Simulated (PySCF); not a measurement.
# What OLYP and PBE0 cost for C6H10O

C6H10O (SMILES C=CC(C)=CCO) has 17 atoms, and is taken here as neutral and with spin multiplicity 1. An NMR calculation at the PBE0/pcSseg-1 level (169 basis functions) finished in 18 s in PySCF, on 1 thread of an Arm Neoverse V1. Every run below took under a minute.

Neighbour distances: C–O 1.41 Å, C–C 1.33 to 1.50 Å, O–H 0.96 Å, C–H 1.08 to 1.10 Å. NMR calculations, run with PySCF 2.14.0 (with in-house routines). Settings: pcSseg-1 (169 functions); density fitting. Each one ran with 1 thread of an Arm Neoverse V1.
- OLYP (continuum solvent, benzene): 16 s; mean C shielding 82.3 ppm, mean H shielding 27.79 ppm, HOMO–LUMO gap 3.89 eV
- PBE0: 18 s; mean C shielding 82.1 ppm, mean H shielding 27.85 ppm, HOMO–LUMO gap 5.82 eV

No ratio is drawn from the two times, since the runs differ in settings.

Each time is the wall time of a single run on a shared host, where other jobs can slow it. Results belong to these settings; their convergence is not shown here.
